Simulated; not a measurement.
# What PBE and r²SCAN cost for Cs2HgBr4

The system is a periodic cell of composition Cs2HgBr4. A run at the r²SCAN level (28 atoms, 4×3×2 k mesh) needed 1.8 min, on 4 threads of an Arm Neoverse V2. Every run below took under five minutes.

Starting cell: 28 atoms, space group P2_1/c, edges of 7.873, 10.231 and 15.980 Å, angles of 90°, 119.5° and 90°, 40.00 Å³ per atom. Relaxation of the atoms, computed with an electronic-structure code. Further output: populations and field gradients. Settings: plane waves to 420 eV with PAW; a 4×3×2 k mesh; no spin polarisation. PBE took 3.8 min on 4 threads of an Arm Neoverse V2. Result: gap 2.49 eV.

Cell: 28 atoms, space group P2_1/c, edges of 7.873, 10.231 and 15.980 Å, angles of 90°, 119.5° and 90°, 40.00 Å³ per atom. Single point with forces, stress, populations, fields on a grid and field gradients, computed with an electronic-structure code. Settings: plane waves to 500 eV with PAW; a 4×3×2 k mesh; no spin polarisation. r²SCAN took 1.8 min on 4 threads of an Arm Neoverse V2. Result: gap 2.91 eV, pressure 0.3 GPa, largest force 0.121 eV/Å.

The r²SCAN run was launched with `dft run input.yaml --threads 4 --pin off --max-ram 8192MiB --backend cpu --events-out ev --progress --plain --runs-dir out`.

Times are wall-clock times, each measured once on a shared host, where other jobs can slow it. The program was a development build of December 2026, and later builds may differ in speed. Gaps are read on the k mesh, which can miss the band edges. The results hold for the settings shown, and need not be converged.
